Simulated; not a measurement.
# The cost of calculations on C3H3ClN2S

C3H3ClN2S (SMILES Sn1ccc(Cl)n1) has 10 atoms, and is taken here as neutral and with spin multiplicity 1. A run at the CCSD(T)/def2-SVP level (121 basis functions) needed 14 s, on 2 threads of an Intel Xeon Platinum 8488C (Sapphire Rapids). Every run below took under a minute.

Neighbour distances include: C–Cl 1.72 Å, N–S 1.72 Å, N–N 1.35 Å, C–N 1.33 to 1.38 Å. Single points, computed with an electronic-structure code. Hardware for each run: 2 threads of an Intel Xeon Platinum 8488C (Sapphire Rapids).

| Method | Basis | Energy (hartree) | Correlation energy (hartree) | Wall time | Notes |
| --- | --- | --- | --- | --- | --- |
| MP2 | def2-TZVPP (281 functions) | −1082.56116 | −1.24042 | 9.3 s | 15 frozen orbitals |
| CCSD(T) | def2-SVP (121 functions) | −1081.83229 | −1.06494 | 14 s | 15 frozen orbitals |

No ratio is drawn from the two times, since the runs differ in settings.

Another geometry was used too. Neighbour distances include: C–Cl 1.70 Å, N–S 1.71 Å, N–N 1.33 Å, C–N 1.32 to 1.35 Å. Single point, run with an electronic-structure code. Settings: def2-SVP (121 functions); no search from other starts. r²SCAN-D4 took 2.1 s on 2 threads of an Intel Xeon Platinum 8488C (Sapphire Rapids). Result: energy −1083.35046 hartree, HOMO–LUMO gap 4.10 eV.

The CCSD(T)/def2-SVP run was launched with `dft run input.yaml --threads 2 --pin off --max-ram 5220MiB --events-out events.jsonl --progress --plain --runs-dir runs`.

Each time is the wall time of a single run on a shared host, where other jobs can slow it. The program was a development build of December 2026, and later builds may differ in speed. Unless noted, its times include a search for a lower state from other starts. Results belong to these settings; their convergence is not shown here.
